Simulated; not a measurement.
# What PBEsol and r²SCAN cost for LiZr2N3

The system is a crystal of composition LiZr2N3. A relaxation of cell and atoms at the r²SCAN+rVV10 level (6 atoms, 6×6×8 k mesh) needed 1.8 min, on 2 threads of an Intel Xeon at 2.7 GHz.

Starting cell: 6 atoms, space group Cmmm, edges of 5.030, 5.030 and 3.207 Å, angles of 90°, 90° and 109.9°, 12.72 Å³ per atom. Relaxation of cell and atoms, run with an electronic-structure code. Settings: plane waves to 500 eV with PAW; a 6×6×8 k mesh; no spin polarisation. r²SCAN+rVV10 took 1.8 min on 2 threads of an Intel Xeon at 2.7 GHz. Result: relaxed volume 12.89 Å³/atom, no gap.

Starting cell: 6 atoms, space group P1, edges of 5.062, 5.089 and 3.208 Å, angles of 90.6°, 88.6° and 109.3°, 12.99 Å³ per atom. Relaxation of cell and atoms, computed with an electronic-structure code. Settings: plane waves to 420 eV with PAW; a 4×4×6 k mesh; no spin polarisation. PBEsol took 4.3 min on 2 threads of an Intel Xeon at 2.5 GHz (Skylake/Cascade Lake). Result: relaxed volume 13.33 Å³/atom, gap 0.20 eV.

The r²SCAN+rVV10 run was launched with `dft run input.yaml --threads 2 --pin off --max-ram 2211MiB --backend cpu --events-out ev --progress --plain --runs-dir out`.

Times are wall-clock times, each measured once on a host shared with other jobs, which makes it rough. The program was a development build of December 2026, and later builds may differ in speed. Gaps are read on the k mesh, which can miss the band edges. The results hold for the settings shown, and need not be converged.
